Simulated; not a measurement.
# Timings for H3S3O: r²SCAN, CCSD(T) and more

H3S3O has 7 atoms, and is taken here with a charge of −1 and with spin multiplicity 1. A run at the CCSD(T)/def2-SVPD level (128 basis functions) finished in 18 s, on 2 threads of an Arm Neoverse V1. Every run below took under a minute.

Neighbour distances: S–S 2.11 to 2.47 Å, S–O 1.97 Å, S–H 1.36 to 1.37 Å, O–H 0.97 Å. Single points, run with an electronic-structure code. Each run used 2 threads of an Arm Neoverse V1.

| Method | Basis | Energy (hartree) | Correlation energy (hartree) | Wall time | Notes |
| --- | --- | --- | --- | --- | --- |
| MP2 | def2-TZVPPD (244 functions) | −1270.08399 | −0.82812 | 6.3 s | 16 frozen orbitals |
| CCSD(T) | def2-SVPD (128 functions) | −1269.50202 | −0.73830 | 18 s | 16 frozen orbitals |

No cost ratio is given, since the runs differ in settings.

Another geometry was used too. Neighbour distances: S–S 2.05 to 2.32 Å, S–O 1.85 Å, S–H 1.32 to 1.34 Å, O–H 0.96 Å. Single point, computed with an electronic-structure code. Settings: def2-SVPD (128 functions); no search from other starts. r²SCAN-D4 took 2.2 s on 2 threads of an Arm Neoverse V1. Result: energy −1271.10805 hartree.

The CCSD(T)/def2-SVPD run was launched with `dft run input.yaml --threads 2 --pin off --max-ram 4350MiB --events-out events.jsonl --progress --plain --runs-dir runs`.

Times are wall-clock times, each measured once on a host shared with other jobs, which makes it rough. The program was a development build of December 2026, and later builds may differ in speed. Unless noted, its times include a search for a lower state from other starts. Results belong to these settings; their convergence is not shown here.
